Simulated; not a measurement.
# What PBEsol and r²SCAN cost for WBiN3

The system is a crystal of composition WBiN3. A relaxation of cell and atoms at the r²SCAN+rVV10 level (10 atoms, 6×6×6 k mesh) took 56 s, on 4 threads of an Arm Neoverse V2. Every run below took under a minute.

Starting cell: 10 atoms, space group R-3, edges of 7.025 Å, angles of 44.4°, 15.40 Å³ per atom. Relaxation of cell and atoms, computed with an electronic-structure code. Settings: plane waves to 500 eV with PAW; a 6×6×6 k mesh; no spin polarisation. r²SCAN+rVV10 took 56 s on 4 threads of an Arm Neoverse V2. Result: relaxed volume 15.37 Å³/atom, gap 1.38 eV.

Starting cell: 10 atoms, space group R-3, edges of 6.668 Å, angles of 53°, 17.54 Å³ per atom. Relaxation of cell and atoms, run with an electronic-structure code. Settings: plane waves to 420 eV with PAW; a 4×4×4 k mesh; no spin polarisation. PBEsol took 44 s on 4 threads of an Arm Neoverse V2. Result: relaxed volume 15.40 Å³/atom, gap 1.17 eV.

The r²SCAN+rVV10 run was launched with `dft run input.yaml --threads 4 --pin off --max-ram 4608MiB --backend cpu --events-out ev --progress --plain --runs-dir out`.

Times are wall-clock times, each measured once on a host shared with other jobs, which makes it rough. The program was a development build of December 2026, and later builds may differ in speed. Gaps are read on the k mesh, which can miss the band edges. Results belong to these settings; their convergence is not shown here.
